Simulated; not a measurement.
CuSi2HCl at 2 levels of theory: results, times and hardware

CuSi2HCl has 5 atoms, and is taken here with a charge of +1 and with spin multiplicity 1. A run at the r²SCAN-D4/def2-SVP level (90 basis functions) needed 1.8 s, on 2 threads of an Intel Xeon Platinum 8259CL (Cascade Lake). Every run below took under ten seconds.

Neighbour distances include: Cu–Cl 2.20 Å, Cu–Si 2.60 Å, Si–Cl 2.23 Å, Si–Si 2.36 Å. Single points, computed with an electronic-structure code. Each run used 2 threads of an Intel Xeon Platinum 8259CL (Cascade Lake).

Method     Basis                    Energy (hartree)  HOMO–LUMO gap (eV)  Wall time  Notes
r²SCAN-D4  def2-SVP (90 functions)  −2679.29937       0.26                1.8 s      no search from other starts
HF         STO-3G (46 functions)    −2646.46461       –                   3.6 s

No ratio is drawn from the two times, since the runs differ in settings.

The r²SCAN-D4/def2-SVP run was launched with:
    dft run input.yaml --threads 2 --pin off --max-ram 4350MiB --events-out events.jsonl --progress --plain --runs-dir runs

Each time is the wall time of a single run on a shared host, where other jobs can slow it. The program was a development build of December 2026, and later builds may differ in speed. Unless noted, its times include a search for a lower state from other starts. Results belong to these settings; their convergence is not shown here.
